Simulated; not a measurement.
# What r²SCAN and PBE0 cost for C3H8BBr

C3H8BBr (SMILES CCB(C)Br) has 13 atoms, and is taken here as neutral and with spin multiplicity 3, which need not be its ground state. A run at the PBE0/def2-SVPD level (185 basis functions) took 34 s, on 2 threads of an Intel Xeon at 2.5 GHz (Skylake/Cascade Lake). Every run below took under a minute.

Neighbour distances: B–Br 1.96 Å, C–C 1.53 Å, B–C 1.57 Å, C–H 1.10 Å. Single point, computed with an electronic-structure code. Settings: def2-SVPD (185 functions); unrestricted. PBE0 took 34 s on 2 threads of an Intel Xeon at 2.5 GHz (Skylake/Cascade Lake). Result: energy −2717.12182 hartree.

Another geometry was used too. Neighbour distances: B–Br 1.88 Å, C–C 1.53 Å, B–C 1.58 Å, C–H 1.09 to 1.10 Å. Single point, computed with an electronic-structure code. Settings: def2-SVP (128 functions); unrestricted; no search from other starts. r²SCAN-D4 took 9.0 s on 2 threads of an Intel Xeon at 2.5 GHz (Skylake/Cascade Lake). Result: energy −2717.49741 hartree.

The PBE0/def2-SVPD run was launched with `dft run input.yaml --threads 2 --pin off --max-ram 4350MiB --events-out events.jsonl --progress --plain --runs-dir runs`.

Each time is the wall time of a single run on a shared host, where other jobs can slow it. The times of the program are those of a development build of December 2026. Unless noted, its times include a search for a lower state from other starts. The results hold for the settings shown, and need not be converged.
